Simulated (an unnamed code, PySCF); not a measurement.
C4H7ClSSi: results and run times by method

C4H7ClSSi (SMILES C#CC(C)S[SiH2]Cl) has 14 atoms, and is taken here as neutral and with spin multiplicity 1. A run at the CCSD(T)/def2-SVP level (145 basis functions) finished in 24 s in the unnamed code, on 4 threads of an Arm Neoverse V2.

Neighbour distances include: Si–Cl 2.08 Å, Si–S 2.13 Å, C–S 1.86 Å, C–C 1.21 to 1.52 Å. Single points, run with the unnamed code. Each run used 4 threads of an Arm Neoverse V2.

Method   Basis                       Energy (hartree)  Correlation energy (hartree)  Wall time  Notes
MP2      def2-TZVPP (348 functions)  −1302.74742       −1.13425                      10 s       19 frozen orbitals
CCSD(T)  def2-SVP (145 functions)    −1302.03987       −0.99945                      24 s       19 frozen orbitals

No cost ratio is given, since the runs differ in settings.

Another geometry was used too. Neighbour distances include: Si–Cl 2.00 Å, Si–S 2.14 Å, C–S 1.86 Å, C–C 1.20 to 1.52 Å. NMR calculation, computed with PySCF 2.14.0 (with in-house routines). Settings: pcSseg-1 (175 functions); density fitting; PBE0. Result: mean C shielding 129.9 ppm, mean H shielding 28.55 ppm, HOMO–LUMO gap 6.71 eV.

Another geometry was used too. Neighbour distances include: Si–Cl 2.02 Å, Si–S 2.14 Å, C–S 1.87 Å, C–C 1.20 to 1.52 Å. Single point, run with the unnamed code. Settings: def2-SVP (145 functions); no search from other starts. r²SCAN-D4 took 2.4 s on 4 threads of an Arm Neoverse V2. Result: energy −1303.86740 hartree.

The CCSD(T)/def2-SVP run was launched with:
    dft run input.yaml --threads 4 --pin off --max-ram 7830MiB --events-out events.jsonl --progress --plain --runs-dir runs

Each time is the wall time of a single run on a host shared with other jobs, which makes it rough. The times of the unnamed code are those of a development build of December 2026. Unless noted, its times include a search for a lower state from other starts. Results belong to these settings; their convergence is not shown here.
